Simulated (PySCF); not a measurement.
# C6H11N at 2 levels of theory: results, times and hardware

C6H11N (SMILES CC=C=CC(C)N) has 18 atoms, and is taken here as neutral and with spin multiplicity 1. An NMR calculation at the PBE0/pcSseg-1 level (174 basis functions) took 24 s in PySCF, on 1 thread of an Arm Neoverse V1.

Neighbour distances: C–N 1.46 Å, C–C 1.30 to 1.54 Å, N–H 1.01 to 1.02 Å, C–H 1.08 to 1.10 Å. NMR calculations, run with PySCF 2.14.0 (with in-house routines). Settings: density fitting. Each one ran with 1 thread of an Arm Neoverse V1.
- LC-ωPBE (6-31G, 85 functions): 17 s; mean C shielding 127.3 ppm, mean H shielding 30.99 ppm, HOMO–LUMO gap 12.51 eV
- PBE0 (pcSseg-1, 174 functions): 24 s; mean C shielding 101.1 ppm, mean H shielding 29.55 ppm, HOMO–LUMO gap 7.29 eV

No cost ratio is given, since the runs differ in settings.

Each time is the wall time of a single run on a host shared with other jobs, which makes it rough. Results belong to these settings; their convergence is not shown here.
